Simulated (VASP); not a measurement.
# Timings for CuAs: PBEsol and r²SCAN

The system is a crystal of composition CuAs. A run at the r²SCAN level (2 atoms, 12×12×10 k mesh) took 2.6 min in VASP, with 1 MPI rank on an Intel Xeon Platinum 8559C (Emerald Rapids).

Cell: 2 atoms, space group P-6m2, edges of 3.292, 3.292 and 3.217 Å, angles of 90°, 90° and 120°, 15.10 Å³ per atom. Single points with forces and stress, run with VASP 6.6.1. Settings: plane waves to 520 eV with PAW (As, Cu).
- PBEsol+SOC (11×11×10 mesh; noncollinear spin; also populations): 8.6 min with 1 MPI rank on an Intel Xeon; pressure 6.6 GPa
- r²SCAN (12×12×10 mesh; no spin polarisation): 2.6 min with 1 MPI rank on an Intel Xeon Platinum 8559C (Emerald Rapids); no gap, pressure 9.3 GPa

No ratio is drawn from the two times, since the runs differ in hardware and settings. The time of r²SCAN includes a first step with PBE, which took 34 s.

Each step of the r²SCAN run was launched with `mpirun -np 1 vasp_std > vasp.out`.

Times are wall-clock times, each measured once on a host shared with other jobs, which makes it rough. The results hold for the settings shown, and need not be converged.
